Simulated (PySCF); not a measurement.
# How long does G₀W₀@PBE0 take for BSiH3OBrF?

The system is BSiH3OBrF in a periodic box. A run at the G₀W₀@PBE0 level (8 atoms, 1×1×1 k mesh) finished in 23 s in PySCF, on 2 threads of an Intel Xeon 6975P-C (Granite Rapids), building on an earlier run. Every run below took under a minute.

Cell: 8 atoms, edges of 13.000, 13.000 and 14.000 Å, angles of 90°. Single points, computed with PySCF 2.14.0. Settings: Gaussian basis def2-svp (all-electron); a 1×1×1 k mesh; no spin polarisation; integrals read from an earlier run. Each one ran with 2 threads of an Intel Xeon 6975P-C (Granite Rapids).

| Method | Gap (eV) | Correlation energy (eV/atom) | Wall time | Notes |
| --- | --- | --- | --- | --- |
| RPA@PBE | – | −4.047 | 34 s | 17 frozen bands; time includes a second solve with a finite-size correction |
| G₀W₀@PBE0 | 10.25 | – | 23 s | 17 frozen bands |

No ratio is drawn from the two times, because of a start from an earlier run. The 10.25 eV of G₀W₀@PBE0 is a quasiparticle gap; its starting point has 6.12 eV.

The G₀W₀@PBE0 run was launched with `OMP_NUM_THREADS=2 python -u run.py > log`.

Each time is the wall time of a single run on a shared host, where other jobs can slow it. Gaps lie between the cell's highest filled and lowest empty level on the k mesh. Results belong to these settings; their convergence is not shown here.
